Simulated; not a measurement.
The cost of calculations on GaAlBH3

GaAlBH3 (SMILES [AlH2][BH][Ga]) has 6 atoms, and is taken here as neutral and with spin multiplicity 1. A run at the r²SCAN-D4/def2-SVP level (79 basis functions) took 1.9 s, on 2 threads of an Intel Xeon at 2.5 GHz (Skylake/Cascade Lake). Every run below took under ten seconds.

Neighbour distances: Ga–B 2.51 Å, Al–B 2.05 Å, Al–H 1.58 to 1.59 Å, B–H 1.20 Å. Single points, computed with an electronic-structure code. Hardware for each run: 2 threads of an Intel Xeon at 2.5 GHz (Skylake/Cascade Lake).

Method     Basis                    Energy (hartree)  Wall time  Notes
r²SCAN-D4  def2-SVP (79 functions)  −2193.40445       1.9 s      no search from other starts
HF         STO-3G (35 functions)    −2165.82861       1.9 s

No ratio is drawn from the two times, since the runs differ in settings.

The r²SCAN-D4/def2-SVP run was launched with:
    dft run input.yaml --threads 2 --pin off --max-ram 4350MiB --events-out events.jsonl --progress --plain --runs-dir runs

Each time is the wall time of a single run on a shared host, where other jobs can slow it. The program was a development build of December 2026, and later builds may differ in speed. Unless noted, its times include a search for a lower state from other starts. The results hold for the settings shown, and need not be converged.
